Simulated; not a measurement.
# Cd3S4 at 6 levels of theory: results, times and hardware

Cd3S4 has 7 atoms, and is taken here as neutral and with spin multiplicity 1. A run at the CCSD(T)/def2-SVP level (165 basis functions) needed 2.5 min, on 4 threads of an Arm Neoverse V2, building on an earlier run. Every run below took under five minutes.

Neighbour distances: Cd–Cd 2.98 to 3.11 Å, Cd–S 2.38 to 2.46 Å, S–S 2.10 to 2.13 Å. Single points, run with an electronic-structure code. Settings: no search from other starts; core potential; started from an earlier run. Each run used 4 threads of an Arm Neoverse V2.
- BLYP-D4 (def2-TZVP, 268 functions): 4.1 s; energy −2096.19125 hartree, HOMO–LUMO gap 1.79 eV
- PBE-D4 (def2-TZVP, 268 functions; also forces): 4.7 s; energy −2095.63478 hartree, HOMO–LUMO gap 1.83 eV, dipole 3.84 D
- r²SCAN-D4 (def2-TZVP, 268 functions): 11 s; energy −2096.34381 hartree, HOMO–LUMO gap 2.04 eV
- PBE0-D4 (def2-TZVP, 268 functions): 10 s; energy −2095.71082 hartree, HOMO–LUMO gap 3.22 eV
- r²SCANh-D4 (def2-TZVP, 268 functions): 15 s; energy −2096.28644 hartree, HOMO–LUMO gap 2.57 eV
- CCSD(T) (def2-SVP, 165 functions; 20 frozen orbitals): 2.5 min; energy −2091.88519 hartree, correlation energy −1.66534 hartree

No ratio to PBE-D4/def2-TZVP is drawn for the higher levels, since the runs differ in settings.

The CCSD(T)/def2-SVP run was launched with `dft run in.yaml --threads 4 --pin off --events-out ev --progress --plain --max-ram 4787MiB`.

Times are wall-clock times, each measured once on a shared host, where other jobs can slow it. The times of the program are those of a development build of December 2026. Results belong to these settings; their convergence is not shown here.
